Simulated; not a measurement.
# CuB16As16: results and run times by method

The system is a supercell of composition CuB16As16 with a charge of +1 per cell. A run at the HSE06 level (33 atoms, 1×1×1 shifted k mesh) finished in 15 s, on one NVIDIA H100 GPU and 2 threads of an AMD EPYC 7R13 (Zen 3). Every run below took under a minute.

Cell: 33 atoms, edges of 8.330 Å, angles of 109.5°, 13.48 Å³ per atom. Single points with forces, computed with an electronic-structure code. Settings: no spin polarisation. Each one ran with one NVIDIA H100 GPU and 2 threads of an AMD EPYC 7R13 (Zen 3).

| Method | Basis | k mesh | Gap (eV) | Largest force (eV/Å) | Wall time |
| --- | --- | --- | --- | --- | --- |
| LDA | PAW (an earlier set), 420 eV | 1×1×1 shifted | 2.48 | 0.262 | 3.0 s |
| PBE | PAW (an earlier set), 420 eV | 2×2×2 shifted | 1.97 | 0.074 | 3.0 s |
| r²SCAN | PAW (an earlier set), 500 eV | 1×1×1 shifted | 2.86 | 0.223 | 4.8 s |
| HSE06 | PAW (an earlier set), 420 eV | 1×1×1 shifted | – | 0.171 | 15 s |

No ratio to PBE is drawn for r²SCAN or HSE06, since the runs differ in settings. At one k point in this cell, the results of HSE06 may be off.

Each time is the wall time of a single run on a host shared with other jobs, which makes it rough. Other jobs may have used the GPU too. The program was a development build of December 2026, and later builds may differ in speed. Gaps lie between the cell's highest filled and lowest empty level on the k mesh. The 1×1×1 mesh is coarse, and a denser one would cost more. Results belong to these settings; their convergence is not shown here.
